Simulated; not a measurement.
# C2H3SbSi: results and run times by method

C2H3SbSi (SMILES C1[C]2=[Sb][SiH]12) has 7 atoms, and is taken here as neutral and with spin multiplicity 1. A run at the r²SCAN-D4/def2-SVP level (87 basis functions) needed 2.4 s, on 1 thread of an Intel Xeon Platinum 8259CL (Cascade Lake). Every run below took under ten seconds.

Neighbour distances include: Si–Sb 2.77 Å, C–Sb 1.92 Å, Si–C 2.03 to 2.28 Å, C–C 1.39 Å. Single points, run with an electronic-structure code. Hardware for each run: 1 thread of an Intel Xeon Platinum 8259CL (Cascade Lake).
- r²SCAN-D4 (def2-SVP, 87 functions; no search from other starts; core potential): 2.4 s; energy −607.52354 hartree, HOMO–LUMO gap 2.42 eV
- HF (STO-3G, 49 functions): 0.95 s; energy −6613.37060 hartree

No ratio is drawn from the two times, since the runs differ in settings.

The r²SCAN-D4/def2-SVP run was launched with `dft run input.yaml --threads 1 --pin off --max-ram 2610MiB --events-out events.jsonl --progress --plain --runs-dir runs`.

Times are wall-clock times, each measured once on a shared host, where other jobs can slow it. The times of the program are those of a development build of December 2026. Unless noted, its times include a search for a lower state from other starts. The results hold for the settings shown, and need not be converged.
